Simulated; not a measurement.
# Timings for CH7N3OW: PBE0, CCSD(T) and more

CH7N3OW (SMILES C[N]=[W]([NH2])([NH2])=[O]) has 13 atoms, and is taken here as neutral and with spin multiplicity 3, which need not be its ground state. A run at the CCSD(T)/def2-SVP level (137 basis functions) took 6.2 min, on 2 threads of an Arm Neoverse V1. Every run below took under ten minutes.

Neighbour distances include: W–O 1.72 Å, W–N 1.92 to 1.96 Å, C–N 1.39 Å, N–H 1.02 Å. Single points, run with an electronic-structure code. Settings: unrestricted; core potential. Each run used 2 threads of an Arm Neoverse V1.
- MP2 (def2-TZVPP, 309 functions; 5 frozen orbitals): 60 s; energy −348.21229 hartree, correlation energy −1.49551 hartree
- CCSD(T) (def2-SVP, 137 functions; 5 frozen orbitals): 6.2 min; energy −347.56589 hartree, correlation energy −1.22041 hartree

No cost ratio is given, since the runs differ in settings.

Another geometry was used too. Neighbour distances include: W–O 1.72 Å, W–N 1.76 to 1.96 Å, C–N 1.42 Å, N–H 1.01 to 1.02 Å. Single point, computed with an electronic-structure code. Settings: def2-SVPD (194 functions); unrestricted; core potential. PBE0 took 54 s on 2 threads of an Arm Neoverse V1. Result: energy −348.35480 hartree.

The CCSD(T)/def2-SVP run was launched with `dft run input.yaml --threads 2 --pin off --max-ram 6090MiB --events-out events.jsonl --progress --plain --runs-dir runs`.

Each time is the wall time of a single run on a shared host, where other jobs can slow it. The times of the program are those of a development build of December 2026. Unless noted, its times include a search for a lower state from other starts. The results hold for the settings shown, and need not be converged.
